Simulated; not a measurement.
The cost of calculations on HfHClF4

HfHClF4 has 7 atoms, and is taken here as neutral and with spin multiplicity 1. A run at the CCSD(T)/def2-TZVPP level (236 basis functions) needed 3.3 min, on 8 threads of an Arm Neoverse V1.

Neighbour distances: Hf–Cl 2.40 Å, Hf–F 1.89 to 2.43 Å, F–H 0.94 Å. Single points, computed with an electronic-structure code. Settings: core potential. Each run used 8 threads of an Arm Neoverse V1.

Method     Basis                       Energy (hartree)  Correlation energy (hartree)  HOMO–LUMO gap (eV)  Wall time  Notes
LDA        def2-TZVPP (236 functions)  −904.62630        –                             –                   0.95 s
PBE-D4     def2-TZVPP (236 functions)  −908.22142        –                             –                   1.5 s
B97M-V     def2-TZVPP (236 functions)  −908.50518        –                             –                   4.9 s
r²SCAN-D4  def2-TZVPP (236 functions)  −908.59773        –                             –                   3.1 s
B3LYP-D4   def2-TZVPP (236 functions)  −908.80036        –                             –                   1.8 s
PBE0-D4    def2-TZVPP (236 functions)  −908.21586        –                             8.95                2.1 s
ωB97M-V    def2-TZVPP (236 functions)  −908.56612        –                             –                   6.5 s
B2PLYP     def2-TZVPP (236 functions)  −908.32462        –                             –                   3.5 s      9 frozen orbitals
MP2        def2-QZVPP (409 functions)  −907.61077        −1.69852                      –                   9.0 s      9 frozen orbitals
RPA@PBE    def2-TZVPP (236 functions)  −908.06601        −2.28550                      –                   4.1 s      9 frozen orbitals
CCSD(T)    def2-TZVPP (236 functions)  −907.46976        −1.58954                      –                   3.3 min    9 frozen orbitals

On like hardware and at like settings, B2PLYP/def2-TZVPP took about 2.3 times as long as PBE-D4/def2-TZVPP, RPA@PBE/def2-TZVPP about 2.7 times and CCSD(T)/def2-TZVPP about 130 times. No ratio to PBE-D4/def2-TZVPP is drawn for MP2/def2-QZVPP, since the runs differ in settings.

The CCSD(T)/def2-TZVPP run was launched with:
    dft run in.yaml --threads 8 --pin off --events-out ev --progress --plain --max-ram 19148MiB

Times are wall-clock times, each measured once on a shared host, where other jobs can slow it. The program was a development build of December 2026, and later builds may differ in speed. Unless noted, its times include a search for a lower state from other starts. The results hold for the settings shown, and need not be converged.
